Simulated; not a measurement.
What PBE and CCSD(T) cost for Si2H5O3

Si2H5O3 (SMILES O[SiH]O[SiH2]O) has 10 atoms, and is taken here as neutral and with spin multiplicity 2. A run at the CCSD(T)/def2-TZVPP level (247 basis functions) needed 14 s, on one NVIDIA H100 GPU and 2 threads of an AMD EPYC 7R13 (Zen 3). Every run below took under five minutes.

Neighbour distances: Si–O 1.62 to 1.66 Å, Si–H 1.48 to 1.49 Å, O–H 0.96 Å. Single points, computed with an electronic-structure code. Settings: unrestricted.

Method     Basis                       Energy (hartree)  Correlation energy (hartree)  Dipole (D)  Wall time  Hardware                                            Notes
PBE-D4     def2-TZVPP (247 functions)  −807.39126        –                             2.95        8.1 s      2 threads, AMD EPYC 7R13 (Zen 3)                    also forces
r²SCAN-D4  def2-TZVPP (247 functions)  −807.77472        –                             3.00        14 s       2 threads, AMD EPYC 7R13 (Zen 3)                    also forces
B3LYP-D4   def2-TZVPP (247 functions)  −807.98957        –                             3.03        14 s       2 threads, AMD EPYC 7R13 (Zen 3)                    also forces
PBE0-D4    def2-TZVPP (247 functions)  −807.44888        –                             –           12 s       2 threads, AMD EPYC 7R13 (Zen 3)
ωB97M-V    def2-TZVPP (247 functions)  −807.82080        –                             3.03        29 s       2 threads, AMD EPYC 7R13 (Zen 3)                    also forces
B2PLYP     def2-TZVPP (247 functions)  −807.55069        –                             –           17 s       2 threads, AMD EPYC 7R13 (Zen 3)                    13 frozen orbitals
MP2        def2-QZVPP (461 functions)  −806.70310        −1.01064                      –           8.6 s      1 × NVIDIA H100 + 2 threads, AMD EPYC 7R13 (Zen 3)  13 frozen orbitals
CCSD(T)    def2-TZVPP (247 functions)  −806.65838        −0.99668                      –           14 s       1 × NVIDIA H100 + 2 threads, AMD EPYC 7R13 (Zen 3)  13 frozen orbitals

No ratio to PBE-D4/def2-TZVPP is drawn for the higher levels, because of different hardware or settings or searches for a lower state.

Neighbour distances at the start: Si–O 1.60 to 1.64 Å, Si–H 1.46 Å, O–H 0.95 to 0.96 Å. Geometry optimisation, run with an electronic-structure code. Settings: def2-TZVP (197 functions); unrestricted. PBE0-D4 took 87 s on one NVIDIA H100 GPU and 2 threads of an AMD EPYC 7R13 (Zen 3). Result: energy −807.44525 hartree, dipole 3.07 D.

The CCSD(T)/def2-TZVPP run was launched with:
    dft run in.yaml --threads 2 --pin off --events-out ev --progress --plain --max-ram 32768MiB --backend cuda --devices 0, --max-vram 18GiB

Each time is the wall time of a single run on a shared host, where other jobs can slow it. Other jobs may have used the GPU too. The program was a development build of December 2026, and later builds may differ in speed. Unless noted, its times include a search for a lower state from other starts. The results hold for the settings shown, and need not be converged.
